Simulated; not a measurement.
# Timings for C6H16BNSi: BLYP, CCSD(T) and more

C6H16BNSi (SMILES BN(CC=C)[Si](C)(C)C) has 25 atoms, and is taken here as neutral and with spin multiplicity 1. A run at the CCSD(T)/def2-SVP level (210 basis functions) needed 8.0 s, on one NVIDIA H100 GPU and 4 threads of an AMD EPYC 7R13 (Zen 3).

Neighbour distances include: Si–N 1.78 Å, Si–C 1.87 Å, C–N 1.46 Å, B–N 1.39 Å. Single points, run with an electronic-structure code. Each run used one NVIDIA H100 GPU and 4 threads of an AMD EPYC 7R13 (Zen 3).

| Method | Basis | Energy (hartree) | Correlation energy (hartree) | HOMO–LUMO gap (eV) | Dipole (D) | Wall time | Notes |
| --- | --- | --- | --- | --- | --- | --- | --- |
| BLYP-D4 | def2-TZVPP (514 functions) | −607.42522 | – | 5.06 | – | 6.0 s |  |
| revPBE-D4 | def2-TZVPP (514 functions) | −607.45751 | – | 5.10 | – | 6.5 s |  |
| B97M-V | def2-TZVPP (514 functions) | −607.49998 | – | 5.60 | – | 11 s |  |
| r²SCAN-D4 | def2-TZVPP (514 functions) | −607.34004 | – | 5.54 | 1.75 | 8.5 s | also forces |
| HSE06-D4 | def2-TZVPP (514 functions) | −607.02877 | – | 6.44 | – | 7.5 s |  |
| LC-ωPBE | def2-TZVPP (514 functions) | −607.25921 | – | 12.15 | – | 9.5 s |  |
| PBE0-D4 | def2-TZVPP (514 functions) | −607.05688 | – | 7.22 | – | 4.9 s |  |
| PBE-QIDH | def2-TZVPP (514 functions) | −606.91161 | – | – | – | 11 s | 13 frozen orbitals |
| MP2 | def2-TZVPP (514 functions) | −606.25615 | −1.47105 | – | – | 4.8 s | 13 frozen orbitals |
| RPA@PBE | def2-TZVPP (514 functions) | −607.18217 | −2.48868 | – | – | 10 s | 13 frozen orbitals |
| CCSD(T) | def2-SVP (210 functions) | −605.68223 | −1.35155 | – | – | 8.0 s | 13 frozen orbitals |

No ratio to BLYP-D4/def2-TZVPP is drawn for the higher levels, because of different settings or a GPU on a shared host.

The CCSD(T)/def2-SVP run was launched with `dft run in.yaml --threads 4 --pin off --events-out ev --progress --plain --max-ram 66560MiB --backend cuda --devices 0, --max-vram 37GiB`.

Each time is the wall time of a single run on a host shared with other jobs, which makes it rough. Other jobs may have used the GPU too. The program was a development build of December 2026, and later builds may differ in speed. Unless noted, its times include a search for a lower state from other starts. The results hold for the settings shown, and need not be converged.
